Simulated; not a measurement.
# Timings for C4H8O2Se: HF and r²SCAN

C4H8O2Se (SMILES CC1OCOC[Se]1) has 15 atoms, and is taken here as neutral and with spin multiplicity 1. A run at the r²SCAN-D4/def2-SVP level (156 basis functions) finished in 2.1 s, on 4 threads of an Intel Xeon Platinum 8175M (Skylake). Every run below took under ten seconds.

Neighbour distances: C–Se 1.99 to 2.02 Å, C–O 1.38 to 1.40 Å, C–C 1.51 Å, C–H 1.09 to 1.11 Å. Single points, computed with an electronic-structure code. Each run used 4 threads of an Intel Xeon Platinum 8175M (Skylake).
- r²SCAN-D4 (def2-SVP, 156 functions; no search from other starts): 2.1 s; energy −2708.52250 hartree
- HF (STO-3G, 56 functions): 0.40 s; energy −2675.53944 hartree

No ratio is drawn from the two times, since the runs differ in settings.

The r²SCAN-D4/def2-SVP run was launched with `dft run input.yaml --threads 4 --pin off --max-ram 7830MiB --events-out events.jsonl --progress --plain --runs-dir runs`.

Times are wall-clock times, each measured once on a shared host, where other jobs can slow it. The times of the program are those of a development build of December 2026. Unless noted, its times include a search for a lower state from other starts. Results belong to these settings; their convergence is not shown here.
